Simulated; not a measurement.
# C2H9Al2N: results and run times by method

C2H9Al2N has 14 atoms, and is taken here as neutral and with spin multiplicity 1. A run at the CCSD(T)/def2-TZVPP level (303 basis functions) needed 9.1 min, on 4 threads of an AMD EPYC 7R43 (Zen 3). Every run below took under ten minutes.

Neighbour distances include: Al–Al 3.02 Å, Al–N 1.96 Å, Al–C 1.90 to 2.03 Å, C–N 1.51 Å. Single points, computed with an electronic-structure code. Each one ran with 4 threads of an AMD EPYC 7R43 (Zen 3).

| Method | Basis | Energy (hartree) | Correlation energy (hartree) | HOMO–LUMO gap (eV) | Dipole (D) | Wall time | Notes |
| --- | --- | --- | --- | --- | --- | --- | --- |
| LDA | def2-TZVPP (303 functions) | −617.94413 | – | 3.40 | – | 1.6 s |  |
| BLYP-D4 | def2-TZVPP (303 functions) | −621.23759 | – | 3.46 | – | 2.4 s |  |
| B97M-V | def2-TZVPP (303 functions) | −621.17248 | – | 3.84 | – | 9.0 s |  |
| r²SCAN-D4 | def2-TZVPP (303 functions) | −621.14845 | – | 3.92 | 3.52 | 5.5 s | also forces |
| HSE06-D4 | def2-TZVPP (303 functions) | −620.87472 | – | 4.47 | – | 4.2 s |  |
| PBE0-D4 | def2-TZVPP (303 functions) | −620.89588 | – | 5.23 | – | 4.0 s |  |
| r²SCAN0-D4 | def2-TZVPP (303 functions) | −621.12598 | – | 5.50 | – | 6.5 s |  |
| PBE-QIDH | def2-TZVPP (303 functions) | −620.69182 | – | – | – | 7.0 s | 13 frozen orbitals |
| MP2 | def2-QZVPP (581 functions) | −620.10667 | −0.78767 | – | – | 31 s | 13 frozen orbitals |
| RPA@PBE | def2-TZVPP (303 functions) | −620.52880 | −1.29135 | – | – | 6.5 s | 13 frozen orbitals |
| CCSD(T) | def2-TZVPP (303 functions) | −620.12329 | −0.82517 | – | – | 9.1 min | 13 frozen orbitals |

On like hardware and at like settings, PBE-QIDH/def2-TZVPP took about 4.4 times as long as LDA/def2-TZVPP, RPA@PBE/def2-TZVPP about 4.1 times and CCSD(T)/def2-TZVPP about 340 times. No ratio to LDA/def2-TZVPP is drawn for r²SCAN-D4/def2-TZVPP or MP2/def2-QZVPP, since the runs differ in settings.

Each time is the wall time of a single run on a shared host, where other jobs can slow it. The times of the program are those of a development build of December 2026. Unless noted, its times include a search for a lower state from other starts. Results belong to these settings; their convergence is not shown here.
